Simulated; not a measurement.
# Timings for C2H3BSn: HF and r²SCAN

C2H3BSn has 7 atoms, and is taken here as neutral and with spin multiplicity 1. A run at the r²SCAN-D4/def2-SVP level (83 basis functions) needed 1.3 s, on 2 threads of an Arm Neoverse V2.

Neighbour distances include: B–Sn 2.36 Å, C–C 1.21 Å, B–C 1.49 Å, Sn–H 1.80 Å. Single points, computed with an electronic-structure code. Each run used 2 threads of an Arm Neoverse V2.
- r²SCAN-D4 (def2-SVP, 83 functions; no search from other starts; core potential): 1.3 s; energy −316.97672 hartree
- HF (STO-3G, 45 functions): 0.30 s; energy −6064.06753 hartree

No cost ratio is given, since the runs differ in settings.

The r²SCAN-D4/def2-SVP run was launched with `dft run input.yaml --threads 2 --pin off --max-ram 4350MiB --events-out events.jsonl --progress --plain --runs-dir runs`.

Each time is the wall time of a single run on a host shared with other jobs, which makes it rough. The program was a development build of December 2026, and later builds may differ in speed. Unless noted, its times include a search for a lower state from other starts. The results hold for the settings shown, and need not be converged.
